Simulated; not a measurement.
What HF and r²SCAN cost for C3H9AlO2

C3H9AlO2 has 15 atoms, and is taken here as neutral and with spin multiplicity 1. A run at the r²SCAN-D4/def2-SVP level (133 basis functions) finished in 5.7 s, on 2 threads of an AMD EPYC (Zen 3).

Neighbour distances include: Al–O 1.83 Å, Al–C 1.99 to 2.02 Å, C–O 1.39 to 1.54 Å, Al–H 1.54 Å. Single points, run with an electronic-structure code. Hardware for each run: 2 threads of an AMD EPYC (Zen 3).

Method     Basis                     Energy (hartree)  HOMO–LUMO gap (eV)  Wall time  Notes
r²SCAN-D4  def2-SVP (133 functions)  −512.12903        5.81                5.7 s      no search from other starts
HF         STO-3G (43 functions)     −504.16847        –                   0.59 s

No ratio is drawn from the two times, since the runs differ in settings.

The r²SCAN-D4/def2-SVP run was launched with:
    dft run input.yaml --threads 2 --pin off --max-ram 5220MiB --events-out events.jsonl --progress --plain --runs-dir runs

Each time is the wall time of a single run on a shared host, where other jobs can slow it. The program was a development build of December 2026, and later builds may differ in speed. Unless noted, its times include a search for a lower state from other starts. The results hold for the settings shown, and need not be converged.
